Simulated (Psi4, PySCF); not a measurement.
# C3H7S: results and run times by method

C3H7S has 11 atoms, and is taken here as neutral and with spin multiplicity 2. A run at the ωB97X-D3(BJ)/ma-def2-TZVP level (188 basis functions) took 16 s in PySCF, on 1 thread of an Arm Neoverse V1.

Neighbour distances: C–S 1.75 Å, C–C 1.50 Å, S–H 1.42 Å, C–H 1.10 to 1.13 Å. Single point, computed with PySCF 2.14.0 (with in-house routines). Settings: ma-def2-TZVP (188 functions); unrestricted; density fitting. ωB97X-D3(BJ) took 16 s on 1 thread of an Arm Neoverse V1. Result: energy −516.78938 hartree, dipole 2.11 D.

Another geometry was used too. Neighbour distances: C–S 1.84 Å, C–C 1.52 Å, S–H 1.34 Å, C–H 1.09 to 1.10 Å. Single point, run with Psi4 1.11. Settings: def2-SVP (95 functions); unrestricted; density fitting; BP86 on 1 thread of an Intel Xeon 6975P-C (Granite Rapids). Result: energy −516.48437 hartree, dipole 1.08 D.

Times are wall-clock times, each measured once on a host shared with other jobs, which makes it rough. The results hold for the settings shown, and need not be converged.
